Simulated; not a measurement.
# CH6AlO: results and run times by method

CH6AlO has 9 atoms, and is taken here with a charge of +1 and with spin multiplicity 1. A run at the CCSD(T)/def2-TZVPP level (188 basis functions) took 39 s, on 2 threads of an Arm Neoverse V1. Every run below took under a minute.

Neighbour distances: C–O 1.23 Å, Al–H 1.56 to 1.67 Å, O–H 1.12 Å, C–H 1.09 to 1.10 Å. No bond of normal length joins CH3O and AlH3, which come within 1.11 Å. Single points, computed with an electronic-structure code. Settings: def2-TZVPP (188 functions). Hardware for each run: 2 threads of an Arm Neoverse V1.

| Method | Energy (hartree) | Correlation energy (hartree) | HOMO–LUMO gap (eV) | Wall time | Notes |
| --- | --- | --- | --- | --- | --- |
| PBE-D4 | −358.79300 | – | – | 1.9 s |  |
| r²SCAN-D4 | −358.97452 | – | – | 4.0 s |  |
| B3LYP-D4 | −359.10865 | – | – | 2.9 s |  |
| PBE0-D4 | −358.81938 | – | 5.10 | 2.8 s |  |
| ωB97M-V | −358.99079 | – | – | 9.5 s |  |
| CCSD(T) | −358.41305 | −0.54387 | – | 39 s | 7 frozen orbitals |

At the same numerical settings on the same kind of machine, r²SCAN-D4 took about 2.1 times as long as PBE-D4, ωB97M-V about 5.0 times and CCSD(T) about 21 times.

The CCSD(T) run was launched with `dft run in.yaml --threads 2 --pin off --events-out ev --progress --plain --max-ram 4352MiB`.

Times are wall-clock times, each measured once on a host shared with other jobs, which makes it rough. The times of the program are those of a development build of December 2026. Unless noted, its times include a search for a lower state from other starts. The results hold for the settings shown, and need not be converged.
